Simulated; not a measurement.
# How long does CCSD(T) take for Na2H2O2?

Na2H2O2 has 6 atoms, and is taken here with a charge of +1 and with spin multiplicity 2. A run at the CCSD(T)/def2-TZVPP level (154 basis functions) took 2.3 min, on 4 threads of an Intel Xeon at 2.7 GHz, building on an earlier run. Every run below took under five minutes.

Neighbour distances: Na–Na 2.83 Å, Na–O 2.12 Å, O–H 0.96 Å. Single points, computed with an electronic-structure code. Settings: unrestricted; no search from other starts; started from an earlier run. Each run used 4 threads of an Intel Xeon at 2.7 GHz.
- PBE-D4 (def2-TZVP, 138 functions): 2.4 s; energy −475.74405 hartree
- r²SCAN-D4 (def2-TZVP, 138 functions): 3.9 s; energy −476.00039 hartree
- PBE0-D4 (def2-TZVP, 138 functions): 5.0 s; energy −475.75472 hartree
- CCSD(T) (def2-TZVPP, 154 functions; 4 frozen orbitals): 2.3 min; energy −475.34445 hartree, correlation energy −0.83581 hartree

No ratio to PBE-D4/def2-TZVP is drawn for r²SCAN-D4/def2-TZVP, PBE0-D4/def2-TZVP or CCSD(T)/def2-TZVPP, because of different settings or a start from an earlier run.

The CCSD(T)/def2-TZVPP run was launched with `dft run in.yaml --threads 4 --pin off --events-out ev --progress --plain --max-ram 3916MiB`.

Times are wall-clock times, each measured once on a host shared with other jobs, which makes it rough. The program was a development build of December 2026, and later builds may differ in speed. Results belong to these settings; their convergence is not shown here.
